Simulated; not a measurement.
# CH3AlLi: results and run times by method

CH3AlLi has 6 atoms, and is taken here as neutral and with spin multiplicity 2. A run at the CCSD(T)/def2-TZVPP level (134 basis functions) needed 20 s, on 2 threads of an Arm Neoverse V2. Every run below took under a minute.

Neighbour distances include: Al–C 1.88 Å, Li–Al 3.09 Å, Li–C 1.99 Å, Al–H 1.62 Å. Single points, computed with an electronic-structure code. Settings: def2-TZVPP (134 functions); unrestricted. Hardware for each run: 2 threads of an Arm Neoverse V2.

| Method | Energy (hartree) | Correlation energy (hartree) | Wall time | Notes |
| --- | --- | --- | --- | --- |
| PBE-D4 | −289.60059 | – | 2.2 s |  |
| r²SCAN-D4 | −289.75944 | – | 4.5 s |  |
| B3LYP-D4 | −289.85538 | – | 2.4 s |  |
| PBE0-D4 | −289.63238 | – | 2.4 s |  |
| ωB97M-V | −289.75913 | – | 8.5 s |  |
| CCSD(T) | −289.26899 | −0.32796 | 20 s | 6 frozen orbitals |

No ratio to PBE-D4 is drawn for the higher levels, because of different settings or searches for a lower state.

The CCSD(T) run was launched with `dft run in.yaml --threads 2 --pin off --events-out ev --progress --plain --max-ram 4352MiB`.

Times are wall-clock times, each measured once on a host shared with other jobs, which makes it rough. The times of the program are those of a development build of December 2026. Unless noted, its times include a search for a lower state from other starts. Results belong to these settings; their convergence is not shown here.
